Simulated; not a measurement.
The cost of calculations on Sc2CCl2

The system is a crystal of composition Sc2CCl2. A relaxation of cell and atoms at the r²SCAN+rVV10 level (10 atoms, 6×6×6 k mesh) finished in 99 s, on 4 threads of an Arm Neoverse V1. Every run below took under five minutes.

Starting cell: 10 atoms, space group Ibam, edges of 6.524 Å, angles of 118.8°, 86.5° and 125.4°, 18.88 Å³ per atom. Relaxation of cell and atoms, run with an electronic-structure code. Settings: plane waves to 500 eV with PAW; a 6×6×6 k mesh; no spin polarisation. r²SCAN+rVV10 took 99 s on 4 threads of an Arm Neoverse V1. Result: relaxed volume 19.25 Å³/atom, gap 1.65 eV.

Starting cell: 10 atoms, space group Ibam, edges of 7.261 Å, angles of 128.8°, 70.5° and 134.9°, 20.69 Å³ per atom. Relaxation of cell and atoms, computed with an electronic-structure code. Settings: plane waves to 420 eV with PAW; a 6×6×6 k mesh; no spin polarisation. PBEsol took 3.1 min on 4 threads of an Arm Neoverse V1. Result: relaxed volume 18.88 Å³/atom, gap 1.28 eV.

The r²SCAN+rVV10 run was launched with:
    dft run input.yaml --threads 4 --pin off --max-ram 4608MiB --backend cpu --events-out ev --progress --plain --runs-dir out

Each time is the wall time of a single run on a host shared with other jobs, which makes it rough. The times of the program are those of a development build of December 2026. Gaps are read on the k mesh, which can miss the band edges. The results hold for the settings shown, and need not be converged.
